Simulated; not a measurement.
CAlOSe: results and run times by method

CAlOSe (SMILES [Al][O][C]=[Se]) has 4 atoms, and is taken here as neutral and with spin multiplicity 2. A run at the r²SCAN-D4/def2-SVP level (78 basis functions) finished in 1.9 s, on 2 threads of an Intel Xeon at 2.7 GHz.

Neighbour distances: C–Se 1.73 Å, Al–O 1.68 Å, C–O 1.28 Å. Single points, run with an electronic-structure code. Settings: unrestricted. Each one ran with 2 threads of an Intel Xeon at 2.7 GHz.

Method     Basis                    Energy (hartree)  Wall time  Notes
r²SCAN-D4  def2-SVP (78 functions)  −2756.72499       1.9 s      no search from other starts
HF         STO-3G (37 functions)    −2723.77296       0.53 s

No cost ratio is given, since the runs differ in settings.

The r²SCAN-D4/def2-SVP run was launched with:
    dft run input.yaml --threads 2 --pin off --max-ram 4350MiB --events-out events.jsonl --progress --plain --runs-dir runs

Each time is the wall time of a single run on a host shared with other jobs, which makes it rough. The times of the program are those of a development build of December 2026. Unless noted, its times include a search for a lower state from other starts. The results hold for the settings shown, and need not be converged.
